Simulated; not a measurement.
# AlBH4O2 at 6 levels of theory: results, times and hardware

AlBH4O2 has 8 atoms, and is taken here as neutral and with spin multiplicity 1. A run at the CCSD(T)/def2-TZVPP level (191 basis functions) took 55 s, on 2 threads of an Arm Neoverse V1.

Neighbour distances include: Al–O 1.71 Å, Al–B 2.15 Å, B–O 1.36 Å, Al–H 1.60 Å. Single points, run with an electronic-structure code. Settings: def2-TZVPP (191 functions). Each run used 2 threads of an Arm Neoverse V1.
- PBE-D4: 1.9 s; energy −419.94909 hartree
- r²SCAN-D4: 4.4 s; energy −420.16887 hartree
- B3LYP-D4: 2.8 s; energy −420.33050 hartree
- PBE0-D4: 2.8 s; energy −419.97747 hartree, HOMO–LUMO gap 5.30 eV
- ωB97M-V: 9.5 s; energy −420.21182 hartree
- CCSD(T) (8 frozen orbitals): 55 s; energy −419.52983 hartree, correlation energy −0.70864 hartree

On like hardware and at like settings, r²SCAN-D4 took about 2.3 times as long as PBE-D4, ωB97M-V about 4.9 times and CCSD(T) about 28 times.

The CCSD(T) run was launched with `dft run in.yaml --threads 2 --pin off --events-out ev --progress --plain --max-ram 4352MiB`.

Times are wall-clock times, each measured once on a shared host, where other jobs can slow it. The times of the program are those of a development build of December 2026. Unless noted, its times include a search for a lower state from other starts. Results belong to these settings; their convergence is not shown here.
